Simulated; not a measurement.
What PBE and PBE0 cost for CuN2H4

CuN2H4 has 7 atoms, and is taken here with a charge of −1 and with spin multiplicity 3, which need not be its ground state. A run at the PBE0-D4/def2-TZVPD level (158 basis functions) needed 6.0 s, on 4 threads of an Intel Xeon Platinum 8488C (Sapphire Rapids).

Neighbour distances: Cu–N 1.86 Å, N–H 1.02 Å. Single points, run with an electronic-structure code. Settings: def2-TZVPD (158 functions); unrestricted; no search from other starts. Each run used 4 threads of an Intel Xeon Platinum 8488C (Sapphire Rapids).

Method     Energy (hartree)  Wall time  Notes
PBE-D4     −1752.07057       1.9 s      started from an earlier run
r²SCAN-D4  −1752.36222       7.5 s      started from an earlier run
PBE0-D4    −1752.05409       6.0 s

No ratio to PBE-D4 is drawn for r²SCAN-D4 or PBE0-D4, because of different settings or a start from an earlier run. The highest filled level lies above zero in at least one run, where the extra charge is then held only by the finite basis.

The PBE0-D4 run was launched with:
    dft run in.yaml --threads 4 --pin off --events-out ev --progress --plain --max-ram 3916MiB

Each time is the wall time of a single run on a shared host, where other jobs can slow it. The program was a development build of December 2026, and later builds may differ in speed. Results belong to these settings; their convergence is not shown here.
